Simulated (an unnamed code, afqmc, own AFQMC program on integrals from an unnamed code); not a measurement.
# The cost of calculations on ScF2

ScF2 has 3 atoms, and is taken here as neutral and with spin multiplicity 2.

Neighbour distances: Sc–F 1.81 Å. Single points, run with the unnamed code. Settings: unrestricted.

| Method | Basis | Energy (hartree) | Correlation energy (hartree) | Wall time | Hardware | Notes |
| --- | --- | --- | --- | --- | --- | --- |
| PBE | def2-TZVP (107 functions) | −960.21236 | – | 12 s | 1 thread, AMD EPYC 7R13 (Zen 3) |  |
| r²SCAN | def2-TZVP (107 functions) | −960.50382 | – | 22 s | 1 thread, AMD EPYC 7R13 (Zen 3) |  |
| B3LYP | def2-TZVP (107 functions) | −960.63541 | – | 4.8 s | 1 thread, AMD EPYC 7R13 (Zen 3) |  |
| PBE0 | def2-TZVP (107 functions) | −960.23352 | – | 4.5 s | 1 thread, AMD EPYC 7R13 (Zen 3) |  |
| ωB97M-V | def2-TZVP (107 functions) | −960.52005 | – | 32 s | 1 thread, AMD EPYC 7R13 (Zen 3) |  |
| B2PLYP | def2-TZVP (107 functions) | −960.28339 | – | 7.5 s | 1 thread, AMD EPYC 7R13 (Zen 3) | 11 frozen orbitals |
| CCSD(T) | def2-TZVPP (126 functions) | −959.46919 | −0.58363 | 27 s | 1 × NVIDIA H100 + 1 thread, AMD EPYC 7R13 (Zen 3) | 11 frozen orbitals |
| CCSD(T) | def2-QZVPP (207 functions) | −959.54277 | −0.63405 | 29 s | 1 × NVIDIA H100 + 1 thread, AMD EPYC 7R13 (Zen 3) | 11 frozen orbitals |

No ratio to PBE/def2-TZVP is drawn for the higher levels, because of different hardware or settings or searches for a lower state.

The geometry is the same as above. Single point, run with afqmc (an in-house AFQMC program). Settings: def2-TZVP (107 functions); unrestricted; 17 correlated electrons; integrals made beforehand. AFQMC/HF (phaseless, with the HF trial state; statistical error 2.45 millihartree) result: energy −959.46850 hartree.

Neighbour distances at the start: Sc–F 0.90 to 1.96 Å. Geometry optimisation, computed with the unnamed code. Settings: def2-SVP (59 functions); unrestricted. PBE0 took 52 s on one NVIDIA H100 GPU and 1 thread of an AMD EPYC 7R13 (Zen 3). Result: energy −959.88621 hartree, dipole 3.04 D.

The AFQMC/HF/def2-TZVP run was launched with `afqmc ham --method phaseless --trial hf --walkers 1800 --populations 20 --least-time 40 --time-step 0.005 --steps-per-block 20 --equilibration-blocks 160 --max-blocks 4000 --target-error 0.0012000000000000001 --factor-cut 1e-05 --start spin_pure --seed 2684 --taylor-order 6`.

Each time is the wall time of a single run on a shared host, where other jobs can slow it. Other jobs may have used the GPU too. The times of the unnamed code are those of a development build of December 2026. Unless noted, its times include a search for a lower state from other starts. The results hold for the settings shown, and need not be converged.
